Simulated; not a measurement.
Timings for C2H6O2W: PBE, PBE0 and more

C2H6O2W has 11 atoms, and is taken here with a charge of +1 and with spin multiplicity 2. A run at the PBE0-D4/def2-TZVP level (200 basis functions) finished in 6.5 s, on 4 threads of an Intel Xeon 6975P-C (Granite Rapids), building on an earlier run. Every run below took under ten seconds.

Neighbour distances: W–O 1.70 Å, W–C 2.11 Å, C–H 1.10 Å. Single points, run with an electronic-structure code. Settings: def2-TZVP (200 functions); unrestricted; no search from other starts; core potential; started from an earlier run. Each run used 4 threads of an Intel Xeon 6975P-C (Granite Rapids).

Method     Energy (hartree)  Wall time
PBE-D4     −297.00556        4.0 s
r²SCAN-D4  −297.12894        7.5 s
PBE0-D4    −296.92195        6.5 s

No ratio to PBE-D4 is drawn for r²SCAN-D4 or PBE0-D4, because of a start from an earlier run.

The PBE0-D4 run was launched with:
    dft run in.yaml --threads 4 --pin off --events-out ev --progress --plain --max-ram 3916MiB

Each time is the wall time of a single run on a shared host, where other jobs can slow it. The times of the program are those of a development build of December 2026. The results hold for the settings shown, and need not be converged.
